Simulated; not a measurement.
# C4H7Al at 11 levels of theory: results, times and hardware

C4H7Al has 12 atoms, and is taken here as neutral and with spin multiplicity 1. A run at the CCSD(T)/def2-TZVPP level (264 basis functions) finished in 95 s, on 4 threads of an AMD EPYC 7B13 (Zen 3). Every run below took under five minutes.

Neighbour distances: Al–C 1.90 to 2.29 Å, C–C 1.36 to 1.53 Å, Al–H 1.59 Å, C–H 1.08 to 1.10 Å. Single points, computed with an electronic-structure code. Each one ran with 4 threads of an AMD EPYC 7B13 (Zen 3).

| Method | Basis | Energy (hartree) | Correlation energy (hartree) | HOMO–LUMO gap (eV) | Dipole (D) | Wall time | Notes |
| --- | --- | --- | --- | --- | --- | --- | --- |
| LDA | def2-TZVPP (264 functions) | −396.55517 | – | 4.09 | – | 1.4 s |  |
| BLYP-D4 | def2-TZVPP (264 functions) | −399.02515 | – | 4.18 | – | 2.3 s |  |
| B97M-V | def2-TZVPP (264 functions) | −399.04005 | – | 4.68 | – | 7.5 s |  |
| r²SCAN-D4 | def2-TZVPP (264 functions) | −398.96307 | – | 4.71 | 0.82 | 4.5 s | also forces |
| HSE06-D4 | def2-TZVPP (264 functions) | −398.76859 | – | 5.42 | – | 3.3 s |  |
| PBE0-D4 | def2-TZVPP (264 functions) | −398.78477 | – | 6.19 | – | 3.2 s |  |
| r²SCAN0-D4 | def2-TZVPP (264 functions) | −398.94477 | – | 6.48 | – | 4.8 s |  |
| PBE-QIDH | def2-TZVPP (264 functions) | −398.66450 | – | – | – | 5.5 s | 9 frozen orbitals |
| MP2 | def2-QZVPP (508 functions) | −398.28191 | −0.78402 | – | – | 25 s | 9 frozen orbitals |
| RPA@PBE | def2-TZVPP (264 functions) | −398.67784 | −1.24458 | – | – | 6.5 s | 9 frozen orbitals |
| CCSD(T) | def2-TZVPP (264 functions) | −398.29848 | −0.81449 | – | – | 95 s | 9 frozen orbitals |

On like hardware and at like settings, PBE-QIDH/def2-TZVPP took about 4.1 times as long as LDA/def2-TZVPP, RPA@PBE/def2-TZVPP about 4.8 times and CCSD(T)/def2-TZVPP about 70 times. No ratio to LDA/def2-TZVPP is drawn for r²SCAN-D4/def2-TZVPP or MP2/def2-QZVPP, since the runs differ in settings.

The CCSD(T)/def2-TZVPP run was launched with `dft run in.yaml --threads 4 --pin off --events-out ev --progress --plain --max-ram 10444MiB`.

Each time is the wall time of a single run on a shared host, where other jobs can slow it. The times of the program are those of a development build of December 2026. Unless noted, its times include a search for a lower state from other starts. Results belong to these settings; their convergence is not shown here.
